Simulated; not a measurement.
# C2H3BO at 6 levels of theory: results, times and hardware

C2H3BO has 7 atoms, and is taken here as neutral and with spin multiplicity 1. A run at the CCSD(T)/def2-TZVPP level (166 basis functions) needed 46 s, on 2 threads of an Arm Neoverse N1. Every run below took under a minute.

Neighbour distances include: C–O 1.41 Å, C–C 1.59 Å, B–C 1.49 Å, C–H 1.09 Å. Single points, computed with an electronic-structure code. Settings: def2-TZVPP (166 functions). Hardware for each run: 2 threads of an Arm Neoverse N1.
- PBE-D4: 2.4 s; energy −177.82484 hartree
- r²SCAN-D4: 4.7 s; energy −177.93798 hartree
- B3LYP-D4: 3.0 s; energy −178.04796 hartree
- PBE0-D4: 3.2 s; energy −177.83139 hartree, HOMO–LUMO gap 6.11 eV
- ωB97M-V: 10 s; energy −177.97240 hartree
- CCSD(T) (4 frozen orbitals): 46 s; energy −177.66504 hartree, correlation energy −0.69976 hartree

With matching settings and hardware, r²SCAN-D4 took about 2.0 times as long as PBE-D4, ωB97M-V about 4.2 times and CCSD(T) about 19 times.

The CCSD(T) run was launched with `dft run in.yaml --threads 2 --pin off --events-out ev --progress --plain --max-ram 4352MiB`.

Times are wall-clock times, each measured once on a shared host, where other jobs can slow it. The times of the program are those of a development build of December 2026. Unless noted, its times include a search for a lower state from other starts. Results belong to these settings; their convergence is not shown here.
